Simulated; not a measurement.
# The cost of calculations on CH4BeGeSi

CH4BeGeSi has 8 atoms, and is taken here as neutral and with spin multiplicity 1. A run at the r²SCAN-D4/def2-SVP level (93 basis functions) needed 1.6 s, on 2 threads of an Arm Neoverse V2. Every run below took under ten seconds.

Neighbour distances include: Ge–Si 2.79 Å, Ge–C 2.25 Å, Be–Ge 2.32 Å, Si–C 1.79 Å. Single points, run with an electronic-structure code. Each one ran with 2 threads of an Arm Neoverse V2.

| Method | Basis | Energy (hartree) | Wall time | Notes |
| --- | --- | --- | --- | --- |
| r²SCAN-D4 | def2-SVP (93 functions) | −2421.19767 | 1.6 s | no search from other starts |
| HF | STO-3G (41 functions) | −2391.39881 | 0.16 s |  |

No ratio is drawn from the two times, since the runs differ in settings.

The r²SCAN-D4/def2-SVP run was launched with `dft run input.yaml --threads 2 --pin off --max-ram 4350MiB --events-out events.jsonl --progress --plain --runs-dir runs`.

Times are wall-clock times, each measured once on a host shared with other jobs, which makes it rough. The program was a development build of December 2026, and later builds may differ in speed. Unless noted, its times include a search for a lower state from other starts. The results hold for the settings shown, and need not be converged.
